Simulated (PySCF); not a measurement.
# C7H14S: results and run times by method

C7H14S (SMILES CCC(C)C=CSC) has 22 atoms, and is taken here as neutral and with spin multiplicity 1. An NMR calculation at the ωB97X/cc-pVDZ level (186 basis functions) took 38 s in PySCF, on 1 thread of an Arm Neoverse V2. Every run below took under a minute.

Neighbour distances: C–S 1.75 to 1.81 Å, C–C 1.33 to 1.54 Å, C–H 1.08 to 1.10 Å. NMR calculation, computed with PySCF 2.14.0 (with in-house routines). Settings: cc-pVDZ (186 functions); density fitting. ωB97X took 38 s on 1 thread of an Arm Neoverse V2. Result: mean C shielding 144.6 ppm, mean H shielding 29.77 ppm, HOMO–LUMO gap 10.80 eV.

Another geometry was used too. Neighbour distances: C–S 1.76 to 1.82 Å, C–C 1.32 to 1.53 Å, C–H 1.08 to 1.10 Å. NMR calculation, computed with PySCF 2.14.0 (with in-house routines). Settings: 6-31G* (144 functions); density fitting. KT2 took 27 s on 1 thread of an Arm Neoverse V2. Result: mean C shielding 144.0 ppm, mean H shielding 30.24 ppm, HOMO–LUMO gap 4.39 eV.

Each time is the wall time of a single run on a shared host, where other jobs can slow it. The results hold for the settings shown, and need not be converged.
